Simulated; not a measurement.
# Te3 at 6 levels of theory: results, times and hardware

Te3 has 3 atoms, and is taken here as neutral and with spin multiplicity 1. A run at the CCSD(T)/def2-TZVPP level (150 basis functions) took 72 s, on 4 threads of an Arm Neoverse V1, building on an earlier run.

Neighbour distances: Te–Te 2.62 Å. Single points, computed with an electronic-structure code. Settings: no search from other starts; core potential; started from an earlier run. Each one ran with 4 threads of an Arm Neoverse V1.

| Method | Basis | Energy (hartree) | Correlation energy (hartree) | HOMO–LUMO gap (eV) | Dipole (D) | Wall time | Notes |
| --- | --- | --- | --- | --- | --- | --- | --- |
| PBE-D4 | def2-TZVP (150 functions) | −804.12493 | – | 0.63 | 0.85 | 1.8 s | also forces |
| r²SCAN-D4 | def2-TZVP (150 functions) | −804.44365 | – | 0.73 | – | 3.0 s |  |
| CAM-B3LYP-D4 | def2-TZVP (150 functions) | −804.09717 | – | 3.74 | – | 2.7 s |  |
| PBE0-D4 | def2-TZVP (150 functions) | −804.15906 | – | 1.98 | – | 2.3 s |  |
| r²SCANh-D4 | def2-TZVP (150 functions) | −804.40488 | – | 1.25 | – | 3.5 s |  |
| CCSD(T) | def2-TZVPP (150 functions) | −802.37521 | −1.35038 | – | – | 72 s | 12 frozen orbitals |

No ratio to PBE-D4/def2-TZVP is drawn for the higher levels, since the runs differ in settings.

The CCSD(T)/def2-TZVPP run was launched with `dft run in.yaml --threads 4 --pin off --events-out ev --progress --plain --max-ram 3916MiB`.

Times are wall-clock times, each measured once on a shared host, where other jobs can slow it. The program was a development build of December 2026, and later builds may differ in speed. The results hold for the settings shown, and need not be converged.
